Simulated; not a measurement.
# C2H6BCl: results and run times by method

C2H6BCl has 10 atoms, and is taken here as neutral and with spin multiplicity 1. A run at the r²SCAN-D4/def2-SVP level (90 basis functions) took 2.6 s, on 1 thread of an Arm Neoverse V1.

Neighbour distances: B–Cl 1.65 Å, C–C 1.51 Å, B–C 1.39 Å, C–H 1.09 Å. No bond of normal length joins C2H4BCl, H and H, which come within 0.78 Å. Single points, run with an electronic-structure code. Each one ran with 1 thread of an Arm Neoverse V1.
- r²SCAN-D4 (def2-SVP, 90 functions; no search from other starts): 2.6 s; energy −564.49211 hartree
- HF (STO-3G, 30 functions): 0.16 s; energy −557.14902 hartree

No ratio is drawn from the two times, since the runs differ in settings.

The r²SCAN-D4/def2-SVP run was launched with `dft run input.yaml --threads 1 --pin off --max-ram 2610MiB --events-out events.jsonl --progress --plain --runs-dir runs`.

Times are wall-clock times, each measured once on a shared host, where other jobs can slow it. The program was a development build of December 2026, and later builds may differ in speed. Unless noted, its times include a search for a lower state from other starts. Results belong to these settings; their convergence is not shown here.
